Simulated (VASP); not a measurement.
# How long does HSE06 take for WF?

The system is a crystal of composition WF. A run at the HSE06 level (2 atoms, 4×4×4 k mesh) needed 21 min in VASP, with 1 MPI rank on an Intel Xeon.

Cell: 2 atoms, space group P-6m2, edges of 3.058, 3.058 and 2.992 Å, angles of 90°, 90° and 120°, 12.12 Å³ per atom. Single point with forces, stress and populations, computed with VASP 6.6.1. Settings: plane waves to 520 eV with PAW (F, W_sv); a 4×4×4 k mesh; spin-polarised. HSE06 took 21 min with 1 MPI rank on an Intel Xeon. Result: no gap, pressure 17.1 GPa, net moment 0.03 μB.

The time of HSE06 includes a first step with PBE, which took 11 s.

Another cell: 2 atoms, space group P-6m2, edges of 3.041, 3.041 and 2.970 Å, angles of 90°, 90° and 60°, 11.90 Å³ per atom. Single point with forces, stress, populations and fields on a grid, computed with VASP 6.6.1. Settings: plane waves to 520 eV with PAW (F, W_sv); an 11×11×10 k mesh; noncollinear spin. PBEsol+SOC took 3.0 min with 2 MPI ranks on an Intel Xeon 6975P-C (Granite Rapids). Result: pressure 20.8 GPa.

A busy host probably lengthened the run of PBEsol+SOC.

Each step of the HSE06 run was launched with `mpirun -np 1 vasp_std > vasp.out`.

Each time is the wall time of a single run on a shared host, where other jobs can slow it. The 4×4×4 mesh is coarse, and a denser one would cost more. Results belong to these settings; their convergence is not shown here.
